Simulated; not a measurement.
# What PBE and PBE0 cost for Mg2N2H6

Mg2N2H6 has 10 atoms, and is taken here as neutral and with spin multiplicity 3, which need not be its ground state. A run at the PBE0-D4/def2-TZVP level (162 basis functions) took 4.0 s, on 4 threads of an Arm Neoverse V2. Every run below took under ten seconds.

Neighbour distances: Mg–Mg 2.99 Å, Mg–N 2.09 Å, Mg–H 1.72 Å, N–H 1.02 Å. Single points, run with an electronic-structure code. Settings: def2-TZVP (162 functions); unrestricted; no search from other starts. Each one ran with 4 threads of an Arm Neoverse V2.

| Method | Energy (hartree) | Wall time | Notes |
| --- | --- | --- | --- |
| PBE-D4 | −512.86102 | 2.7 s | started from an earlier run |
| r²SCAN-D4 | −513.12527 | 5.5 s | started from an earlier run |
| PBE0-D4 | −512.88559 | 4.0 s |  |

No ratio to PBE-D4 is drawn for r²SCAN-D4 or PBE0-D4, because of different settings or a start from an earlier run.

The PBE0-D4 run was launched with `dft run in.yaml --threads 4 --pin off --events-out ev --progress --plain --max-ram 3916MiB`.

Times are wall-clock times, each measured once on a host shared with other jobs, which makes it rough. The times of the program are those of a development build of December 2026. Results belong to these settings; their convergence is not shown here.
